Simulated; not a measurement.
# Timings for CdF2: PBE and r²SCAN

The system is a crystal of composition CdF2. A run at the r²SCAN level (3 atoms, 9×9×9 k mesh) took 5.7 s, on 1 thread of an Arm Neoverse V2, building on an earlier run.

Cell: 3 atoms, space group Fm-3m, edges of 3.851 Å, angles of 60°, 13.45 Å³ per atom. Single points, run with an electronic-structure code. Settings: a 9×9×9 k mesh; no spin polarisation; started from an earlier run. Hardware for each run: 1 thread of an Arm Neoverse V2.

| Method | Basis | Gap (eV) | Wall time | Notes |
| --- | --- | --- | --- | --- |
| PBE-D3(BJ) | PAW, 420 eV | 3.02 | 4.3 s | also bands on a path |
| r²SCAN | PAW, 500 eV | 3.71 | 5.7 s | also analysis of states |

No cost ratio is given, since the runs differ in settings.

The r²SCAN run was launched with `dft run input.yaml --threads 1 --pin off --max-ram 2048MiB --backend cpu --events-out ev --progress --plain --runs-dir out`.

Times are wall-clock times, each measured once on a host shared with other jobs, which makes it rough. The program was a development build of December 2026, and later builds may differ in speed. Gaps are read on the k mesh, which can miss the band edges. The results hold for the settings shown, and need not be converged.
